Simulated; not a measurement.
# GeSiNH at 12 levels of theory: results, times and hardware

GeSiNH has 4 atoms, and is taken here as neutral and with spin multiplicity 5, which need not be its ground state. A run at the CCSDT(Q)/cc-pVDZ level (64 basis functions) finished in 5.7 min, on 1 thread of an Arm Neoverse V1.

Neighbour distances: Ge–N 1.71 Å, Si–N 1.64 Å, Si–H 1.50 Å. Single points, run with an electronic-structure code. Settings: cc-pVDZ (64 functions); unrestricted. Each run used 1 thread of an Arm Neoverse V1.

| Method | Energy (hartree) | Correlation energy (hartree) | Wall time | Notes |
| --- | --- | --- | --- | --- |
| BLYP | −2421.64598 | – | 8.5 s |  |
| PBE | −2421.07405 | – | 7.5 s |  |
| r²SCAN | −2421.53363 | – | 29 s |  |
| HF | −2419.13431 | – | 12 s |  |
| B3LYP | −2421.65502 | – | 8.5 s |  |
| PBE0 | −2421.14557 | – | 12 s |  |
| ωB97M-V | −2421.42967 | – | 64 s |  |
| B2PLYP | −2420.98995 | – | 16 s | 20 frozen orbitals |
| MP2 | −2419.37261 | −0.23830 | 15 s | 20 frozen orbitals |
| RPA@PBE | −2419.56438 | −0.50778 | 11 s | 20 frozen orbitals |
| CCSD(T) | −2419.43317 | −0.31343 | 50 s | 20 frozen orbitals |
| CCSDT(Q) | −2419.43922 | −0.31947 | 5.7 min | 20 frozen orbitals |

No ratio to PBE is drawn for the higher levels, because of searches for a lower state. Some correlated runs don't start from the lowest Hartree–Fock determinant. ⟨S²⟩ of the unrestricted determinant reaches 6.33, against 6.00 for a pure spin state. CCSDT(Q) lies 6.05 millihartree below CCSD(T). The T1 diagnostic reaches 0.089, so coupled cluster is less dependable here than usual.

The CCSDT(Q) run was launched with `dft run in.yaml --threads 1 --pin off --events-out ev --progress --plain --max-ram 2393MiB`.

Each time is the wall time of a single run on a host shared with other jobs, which makes it rough. The times of the program are those of a development build of December 2026. Unless noted, its times include a search for a lower state from other starts. The results hold for the settings shown, and need not be converged.
